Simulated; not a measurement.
# The cost of calculations on CHOSi2

CHOSi2 (SMILES O=[SiH]C#[Si-]) has 5 atoms, and is taken here with a charge of −1 and with spin multiplicity 3, which need not be its ground state. A run at the r²SCAN-D4/def2-SVPD level (99 basis functions) finished in 5.1 s, on 1 thread of an Intel Xeon 6975P-C (Granite Rapids). Every run below took under ten seconds.

Neighbour distances: Si–O 1.54 Å, Si–C 1.79 Å, Si–H 1.52 Å. Single points, computed with an electronic-structure code. Settings: unrestricted. Each one ran with 1 thread of an Intel Xeon 6975P-C (Granite Rapids).

| Method | Basis | Energy (hartree) | Wall time | Notes |
| --- | --- | --- | --- | --- |
| r²SCAN-D4 | def2-SVPD (99 functions) | −692.45648 | 5.1 s | no search from other starts |
| HF | STO-3G (29 functions) | −682.60350 | 1.4 s |  |

No ratio is drawn from the two times, since the runs differ in settings. The highest filled level lies above zero in at least one run, where the extra charge is then held only by the finite basis. ⟨S²⟩ of the unrestricted determinant reaches 2.34, against 2.00 for a pure spin state.

The r²SCAN-D4/def2-SVPD run was launched with `dft run input.yaml --threads 1 --pin off --max-ram 2610MiB --events-out events.jsonl --progress --plain --runs-dir runs`.

Times are wall-clock times, each measured once on a host shared with other jobs, which makes it rough. The program was a development build of December 2026, and later builds may differ in speed. Unless noted, its times include a search for a lower state from other starts. The results hold for the settings shown, and need not be converged.
